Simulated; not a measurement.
# Zn4Sn3GeP8: results and run times by method

The system is a crystal of composition Zn4Sn3GeP8. A run at the HSE06 level (16 atoms, 4×4×2 k mesh) took 8.3 min, on 8 threads of an Intel Xeon at 2.7 GHz.

Starting cell: 16 atoms, space group C2, edges of 6.856, 6.856 and 7.903 Å, angles of 90°, 90° and 109.6°, 21.87 Å³ per atom. Relaxations of cell and atoms, run with an electronic-structure code. Settings: a 4×4×4 k mesh; no spin polarisation.

| Method | Basis | Relaxed volume (Å³/atom) | Gap (eV) | Wall time | Hardware |
| --- | --- | --- | --- | --- | --- |
| PBE | PAW, 420 eV | 22.55 | 0.69 | 81 s | 4 threads, Intel Xeon Platinum 8259CL (Cascade Lake) |
| PBEsol | PAW, 420 eV | 21.63 | 0.79 | 2.1 min | 4 threads, Arm Neoverse V2 |
| r²SCAN | PAW, 500 eV | 21.90 | 1.22 | 7.1 min | 4 threads, Intel Xeon at 2.5 GHz (Skylake/Cascade Lake) |

No ratio to PBE is drawn for r²SCAN, since the runs differ in hardware and settings.

Another cell: 16 atoms, space group C2, edges of 6.824, 6.824 and 7.881 Å, angles of 90°, 90° and 109.5°, 21.63 Å³ per atom. Single points with forces, stress and bands on a path, computed with an electronic-structure code. Settings: plane waves to 420 eV with PAW; no spin polarisation.

| Method | k mesh | Gap (eV) | Pressure (GPa) | Largest force (eV/Å) | Wall time | Hardware |
| --- | --- | --- | --- | --- | --- | --- |
| PBEsol | 4×4×4 | 0.79 | 0.0 | 0.001 | 48 s | 4 threads, Arm Neoverse V2 |
| HSE06 | 4×4×2 | 1.70 | 1.5 | 0.395 | 8.3 min | 8 threads, Intel Xeon at 2.7 GHz |

No cost ratio is given, since the runs differ in hardware and settings.

The HSE06 run was launched with `dft run input.yaml --threads 8 --pin off --max-ram 20480MiB --backend cpu --events-out ev --progress --plain --runs-dir out`.

Each time is the wall time of a single run on a host shared with other jobs, which makes it rough. The times of the program are those of a development build of December 2026. Gaps are read on the k mesh, which can miss the band edges. Results belong to these settings; their convergence is not shown here.
